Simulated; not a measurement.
# The cost of calculations on Rh2In

The system is a crystal of composition Rh2In. A run at the r²SCAN level (6 atoms, 12×12×6 k mesh) took 56 s, on 1 thread of an Intel Xeon Platinum 8259CL (Cascade Lake). Every run below took under five minutes.

Cell: 6 atoms, space group P6_3/mmc, edges of 4.563, 4.563 and 5.408 Å, angles of 90°, 90° and 120°, 16.25 Å³ per atom. Single points with forces and stress, run with an electronic-structure code. Settings: a 12×12×6 k mesh; no spin polarisation. Each one ran with 1 thread of an Intel Xeon Platinum 8259CL (Cascade Lake).

| Method | Basis | Gap (eV) | Pressure (GPa) | Wall time | Notes |
| --- | --- | --- | --- | --- | --- |
| PBE | PAW, 420 eV | none | 0.0 | 2.5 min | also bands on a path, DOS, Bader charges, populations and fields on a grid |
| r²SCAN | PAW, 500 eV | none | −5.1 | 56 s |  |

No ratio is drawn from the two times, since the runs differ in settings.

The r²SCAN run was launched with `dft run input.yaml --threads 1 --pin off --max-ram 2560MiB --backend cpu --events-out ev --progress --plain --runs-dir out`.

Each time is the wall time of a single run on a shared host, where other jobs can slow it. The program was a development build of December 2026, and later builds may differ in speed. The results hold for the settings shown, and need not be converged.
